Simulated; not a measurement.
# How long does HSE06 take for CaSn23O48?

The system is a supercell of composition CaSn23O48. A run at the HSE06 level (72 atoms, 1×1×1 shifted k mesh) needed 33 s, on one NVIDIA GB300 GPU and 8 threads of an Arm Neoverse V2.

Cell: 72 atoms, edges of 9.538, 9.538 and 9.636 Å, angles of 90°, 12.18 Å³ per atom. Single points with forces, populations and analysis of states, computed with an electronic-structure code. Settings: a 1×1×1 shifted k mesh; no spin polarisation; symmetry off. Each one ran with one NVIDIA GB300 GPU and 8 threads of an Arm Neoverse V2.
- r²SCAN (plane waves to 500 eV with PAW): 5.5 s; gap 0.22 eV, largest force 0.215 eV/Å
- HSE06 (plane waves to 420 eV with PAW): 33 s; gap 0.40 eV, largest force 0.267 eV/Å

No cost ratio is given, since the runs differ in settings. At one k point in this cell, the results of HSE06 may be off.

The HSE06 run was launched with `dft run in.yaml --threads 8 --pin off --max-ram 118750MiB --runs-dir r --events-out ev --progress --plain --backend cuda --devices 0,`.

Each time is the wall time of a single run on a shared host, where other jobs can slow it. Other jobs may have used the GPU too. The times of the program are those of a development build of December 2026. Gaps lie between the cell's highest filled and lowest empty level on the k mesh. Results belong to these settings; their convergence is not shown here.
